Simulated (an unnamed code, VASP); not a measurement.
# CaHCl: results and run times by method

The system is a crystal of composition CaHCl. A relaxation of cell and atoms at the r²SCAN+rVV10 level (6 atoms, 6×6×4 k mesh) took 83 min in VASP, with 1 MPI rank on an Intel Xeon.

Starting cell: 6 atoms, space group Pmmn, edges of 3.922, 4.864 and 6.122 Å, angles of 90°, 19.46 Å³ per atom. Relaxation of cell and atoms, run with VASP 6.6.1. Settings: plane waves to 550 eV with PAW (Ca_sv, Cl, H); a 6×6×4 k mesh; no spin polarisation. r²SCAN+rVV10 took 83 min with 1 MPI rank on an Intel Xeon. Result: relaxed volume 20.05 Å³/atom, gap 3.83 eV.

The time of r²SCAN+rVV10 includes a first relaxation with PBE, which took 20 min.

Starting cell: 6 atoms, space group P1, edges of 3.961, 4.869 and 6.096 Å, angles of 89.2°, 89.8° and 90.8°, 19.59 Å³ per atom. Relaxation of cell and atoms, run with the unnamed code. Settings: plane waves to 420 eV with PAW; a 4×4×4 k mesh; no spin polarisation; PBEsol. Result: relaxed volume 20.59 Å³/atom, gap 3.64 eV.

Each step of the r²SCAN+rVV10 run was launched with `mpirun -np 1 vasp_std > vasp.out`.

Times are wall-clock times, each measured once on a shared host, where other jobs can slow it. Gaps are read on the k mesh, which can miss the band edges. The results hold for the settings shown, and need not be converged.
